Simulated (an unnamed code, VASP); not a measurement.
# How long does r²SCAN take for ZnSe2?

The system is a crystal of composition ZnSe2. A relaxation of cell and atoms at the r²SCAN+rVV10 level (6 atoms, 4×4×6 k mesh) needed 98 s in the unnamed code, on 2 threads of an Arm Neoverse V1.

Starting cell: 6 atoms, space group P4_2/mnm, edges of 5.890, 5.890 and 3.784 Å, angles of 90°, 21.88 Å³ per atom. Relaxation of cell and atoms, computed with the unnamed code. Settings: plane waves to 500 eV with PAW; a 4×4×6 k mesh; no spin polarisation. r²SCAN+rVV10 took 98 s on 2 threads of an Arm Neoverse V1. Result: relaxed volume 22.31 Å³/atom, no gap.

The cell is the same as at the start above. Single point with forces and stress, computed with VASP 6.6.1. Settings: plane waves to 520 eV with PAW (Se, Zn); a 4×4×6 k mesh; no spin polarisation; PBEsol. Result: no gap, pressure 0.2 GPa, largest force 0.022 eV/Å.

A busy host probably lengthened the run of PBEsol.

The r²SCAN+rVV10 run was launched with `dft run input.yaml --threads 2 --pin off --max-ram 2211MiB --backend cpu --events-out ev --progress --plain --runs-dir out`.

Times are wall-clock times, each measured once on a shared host, where other jobs can slow it. The times of the unnamed code are those of a development build of December 2026. The results hold for the settings shown, and need not be converged.
